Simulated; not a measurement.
How long does PBE0 take for TaHO2Cl2?

TaHO2Cl2 has 6 atoms, and is taken here with a charge of +1 and with spin multiplicity 2. A run at the PBE0/def2-TZVPD level (224 basis functions) needed 20 s, on 2 threads of an Intel Xeon 6975P-C (Granite Rapids). Every run below took under five minutes.

Neighbour distances: Ta–Cl 2.31 Å, Ta–O 1.71 to 1.88 Å, O–H 0.96 Å. Single point, run with an electronic-structure code. Settings: def2-TZVPD (224 functions); unrestricted; core potential. PBE0 took 20 s on 2 threads of an Intel Xeon 6975P-C (Granite Rapids). Result: energy −1127.95509 hartree.

Another geometry was used too. Neighbour distances: Ta–Cl 2.30 Å, Ta–O 1.71 to 1.89 Å, O–H 0.96 Å. Single point, run with an electronic-structure code. Settings: x2c-TZVPPall (257 functions); unrestricted. r²SCAN0-D4 took 99 s on 4 threads of an Arm Neoverse V2. Result: energy −16681.21814 hartree.

The PBE0/def2-TZVPD run was launched with:
    dft run input.yaml --threads 2 --pin off --max-ram 5220MiB --events-out events.jsonl --progress --plain --runs-dir runs

Each time is the wall time of a single run on a host shared with other jobs, which makes it rough. The times of the program are those of a development build of December 2026. Unless noted, its times include a search for a lower state from other starts. Results belong to these settings; their convergence is not shown here.
